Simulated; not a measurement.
CH4BrFGe at 2 levels of theory: results, times and hardware

CH4BrFGe (SMILES [CH3][GeH]([F])[Br]) has 8 atoms, and is taken here as neutral and with spin multiplicity 3, which need not be its ground state. A run at the BHLYP/6-31G level (80 basis functions) finished in 12 s, on 4 threads of an Arm Neoverse V2. Every run below took under a minute.

Neighbour distances include: Ge–Br 2.30 Å, Ge–F 1.74 Å, Ge–C 1.93 Å, Ge–H 1.53 Å. Single point with forces, computed with an electronic-structure code. Settings: 6-31G (80 functions); unrestricted. BHLYP took 12 s on 4 threads of an Arm Neoverse V2. Result: energy −4790.52204 hartree, dipole 3.27 D.

Another geometry was used too. Neighbour distances include: Ge–Br 2.28 Å, Ge–F 1.76 Å, Ge–C 1.98 Å, Ge–H 1.51 Å. Single point, run with an electronic-structure code. Settings: def2-SVP (112 functions); unrestricted; no search from other starts. r²SCAN-D4 took 23 s on 2 threads of an AMD EPYC (Zen 3). Result: energy −4790.61071 hartree.

The BHLYP/6-31G run was launched with:
    dft run in.yaml --threads 4 --pin off --events-out ev --progress --plain --max-ram 10444MiB

Times are wall-clock times, each measured once on a host shared with other jobs, which makes it rough. The program was a development build of December 2026, and later builds may differ in speed. Unless noted, its times include a search for a lower state from other starts. The results hold for the settings shown, and need not be converged.
